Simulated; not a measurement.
# CH2Al2ClF: results and run times by method

CH2Al2ClF has 7 atoms, and is taken here as neutral and with spin multiplicity 1. A run at the r²SCAN-D4/def2-SVP level (92 basis functions) needed 5.1 s, on 1 thread of an Intel Xeon at 2.5 GHz (Skylake/Cascade Lake).

Neighbour distances include: Al–Cl 2.03 Å, Al–Al 2.78 Å, Al–F 1.65 Å, Al–C 1.90 to 1.99 Å. Single points, computed with an electronic-structure code. Each run used 1 thread of an Intel Xeon at 2.5 GHz (Skylake/Cascade Lake).

| Method | Basis | Energy (hartree) | Wall time | Notes |
| --- | --- | --- | --- | --- |
| r²SCAN-D4 | def2-SVP (92 functions) | −1083.71787 | 5.1 s | no search from other starts |
| HF | STO-3G (39 functions) | −1069.21185 | 0.78 s |  |

No ratio is drawn from the two times, since the runs differ in settings.

The r²SCAN-D4/def2-SVP run was launched with `dft run input.yaml --threads 1 --pin off --max-ram 2610MiB --events-out events.jsonl --progress --plain --runs-dir runs`.

Each time is the wall time of a single run on a shared host, where other jobs can slow it. The times of the program are those of a development build of December 2026. Unless noted, its times include a search for a lower state from other starts. The results hold for the settings shown, and need not be converged.
